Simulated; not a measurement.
# The cost of calculations on RbBiF6

The system is a crystal of composition RbBiF6. A relaxation of cell and atoms at the r²SCAN level (8 atoms, 6×6×6 k mesh) finished in 3.6 min, on 1 thread of an Arm Neoverse N1.

Starting cell: 8 atoms, space group R-3, edges of 5.135 Å, angles of 96.8°, 16.53 Å³ per atom. Relaxations of cell and atoms, run with an electronic-structure code. Settings: no spin polarisation.
- PBE (plane waves to 420 eV with PAW; 6×6×6 mesh): 2.2 min on 1 thread of an Arm Neoverse V2; relaxed volume 19.08 Å³/atom, gap 2.92 eV
- PBEsol (plane waves to 420 eV with PAW; 4×4×4 mesh): 14 s on 2 threads of an AMD EPYC 7R13 (Zen 3); relaxed volume 17.44 Å³/atom, gap 3.14 eV
- r²SCAN (plane waves to 500 eV with PAW; 6×6×6 mesh): 3.6 min on 1 thread of an Arm Neoverse N1; relaxed volume 16.70 Å³/atom, gap 3.87 eV

No ratio to PBE is drawn for r²SCAN, since the runs differ in hardware and settings.

The r²SCAN run was launched with `dft run input.yaml --threads 1 --pin off --max-ram 2560MiB --backend cpu --events-out ev --progress --plain --runs-dir out`.

Each time is the wall time of a single run on a host shared with other jobs, which makes it rough. The times of the program are those of a development build of December 2026. Gaps are read on the k mesh, which can miss the band edges. The results hold for the settings shown, and need not be converged.
